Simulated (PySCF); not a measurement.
# The cost of calculations on C4H11OPS

C4H11OPS (SMILES CC[PH](=O)CSC) has 18 atoms, and is taken here as neutral and with spin multiplicity 1. An NMR calculation at the PBE0/pcSseg-1 level (188 basis functions) needed 38 s in PySCF, on 1 thread of an Arm Neoverse V1.

Neighbour distances include: P–O 1.46 Å, C–S 1.81 to 1.82 Å, C–P 1.83 to 1.84 Å, C–C 1.52 Å. NMR calculations, run with PySCF 2.14.0 (with in-house routines). Settings: density fitting. Hardware for each run: 1 thread of an Arm Neoverse V1.
- PBE (cc-pVDZ, 161 functions; continuum solvent, acetonitrile): 21 s; mean C shielding 171.5 ppm, mean H shielding 29.06 ppm, HOMO–LUMO gap 5.15 eV
- PBE0 (pcSseg-1, 188 functions; also field gradients and fields on a grid): 38 s; mean C shielding 163.9 ppm, mean H shielding 29.25 ppm, HOMO–LUMO gap 7.18 eV

No ratio is drawn from the two times, since the runs differ in settings.

Times are wall-clock times, each measured once on a host shared with other jobs, which makes it rough. The results hold for the settings shown, and need not be converged.
